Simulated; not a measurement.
Timings for CH5FGe: PBE, CCSD(T) and more

CH5FGe has 8 atoms, and is taken here with a charge of +1 and with spin multiplicity 2. A run at the CCSD(T)/def2-TZVPP level (180 basis functions) needed 7.8 min, on 4 threads of an Arm Neoverse V1, building on an earlier run. Every run below took under ten minutes.

Neighbour distances: Ge–F 1.75 Å, Ge–C 1.94 Å, Ge–H 1.54 Å, C–H 1.09 Å. Single points, computed with an electronic-structure code. Settings: unrestricted; no search from other starts; started from an earlier run. Each one ran with 4 threads of an Arm Neoverse V1.

Method     Basis                       Energy (hartree)  Correlation energy (hartree)  Wall time  Notes
PBE-D4     def2-TZVP (140 functions)   −2217.18161       –                             2.2 s
r²SCAN-D4  def2-TZVP (140 functions)   −2217.57214       –                             4.7 s
PBE0-D4    def2-TZVP (140 functions)   −2217.23353       –                             3.4 s
CCSD(T)    def2-TZVPP (180 functions)  −2215.99857       −0.70957                      7.8 min    11 frozen orbitals

No ratio to PBE-D4/def2-TZVP is drawn for r²SCAN-D4/def2-TZVP, PBE0-D4/def2-TZVP or CCSD(T)/def2-TZVPP, because of different settings or a start from an earlier run.

The CCSD(T)/def2-TZVPP run was launched with:
    dft run in.yaml --threads 4 --pin off --events-out ev --progress --plain --max-ram 3916MiB

Each time is the wall time of a single run on a host shared with other jobs, which makes it rough. The times of the program are those of a development build of December 2026. Results belong to these settings; their convergence is not shown here.
